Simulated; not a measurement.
# Timings for Ba4H: PBE and r²SCAN

The system is a crystal of composition Ba4H. A run at the r²SCAN level (5 atoms, 6×6×6 k mesh) needed 3.0 min, on 1 thread of an Arm Neoverse N1. Every run below took under five minutes.

Cell: 5 atoms, space group Pm-3m, edges of 6.166 Å, angles of 90°, 46.88 Å³ per atom. Single points with forces, stress, bands on a path, DOS, Bader charges and populations, run with an electronic-structure code. Settings: a 6×6×6 k mesh; no spin polarisation. Each one ran with 1 thread of an Arm Neoverse N1.
- PBE (plane waves to 420 eV with PAW): 96 s; no gap, pressure 0.0 GPa
- r²SCAN (plane waves to 500 eV with PAW; also fields on a grid): 3.0 min; no gap, pressure 0.3 GPa

No cost ratio is given, since the runs differ in settings.

The r²SCAN run was launched with `dft run input.yaml --threads 1 --pin off --max-ram 2560MiB --backend cpu --events-out ev --progress --plain --runs-dir out`.

Times are wall-clock times, each measured once on a host shared with other jobs, which makes it rough. The program was a development build of December 2026, and later builds may differ in speed. Results belong to these settings; their convergence is not shown here.
